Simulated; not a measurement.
# Timings for GeH4S3: r²SCAN, CCSD(T) and more

GeH4S3 (SMILES S[S][GeH2][SH]) has 8 atoms, and is taken here as neutral and with spin multiplicity 1. A run at the CCSD(T)/def2-SVP level (106 basis functions) took 8.1 s, on 2 threads of an Arm Neoverse V1. Every run below took under ten seconds.

Neighbour distances: Ge–S 2.23 to 2.24 Å, S–S 2.09 Å, Ge–H 1.53 to 1.54 Å, S–H 1.35 to 1.36 Å. Single points, computed with an electronic-structure code. Each run used 2 threads of an Arm Neoverse V1.

| Method | Basis | Energy (hartree) | Correlation energy (hartree) | Wall time | Notes |
| --- | --- | --- | --- | --- | --- |
| MP2 | def2-TZVPP (230 functions) | −3271.16332 | −0.78731 | 6.6 s | 24 frozen orbitals |
| CCSD(T) | def2-SVP (106 functions) | −3270.37945 | −0.69020 | 8.1 s | 24 frozen orbitals |

No cost ratio is given, since the runs differ in settings.

Another geometry was used too. Neighbour distances: Ge–S 2.21 to 2.25 Å, S–S 2.06 Å, Ge–H 1.51 to 1.52 Å, S–H 1.33 to 1.34 Å. Single point, computed with an electronic-structure code. Settings: def2-SVP (106 functions); no search from other starts. r²SCAN-D4 took 2.2 s on 2 threads of an Arm Neoverse V1. Result: energy −3273.30832 hartree, HOMO–LUMO gap 4.39 eV.

The CCSD(T)/def2-SVP run was launched with `dft run input.yaml --threads 2 --pin off --max-ram 5220MiB --events-out events.jsonl --progress --plain --runs-dir runs`.

Each time is the wall time of a single run on a shared host, where other jobs can slow it. The times of the program are those of a development build of December 2026. Unless noted, its times include a search for a lower state from other starts. The results hold for the settings shown, and need not be converged.
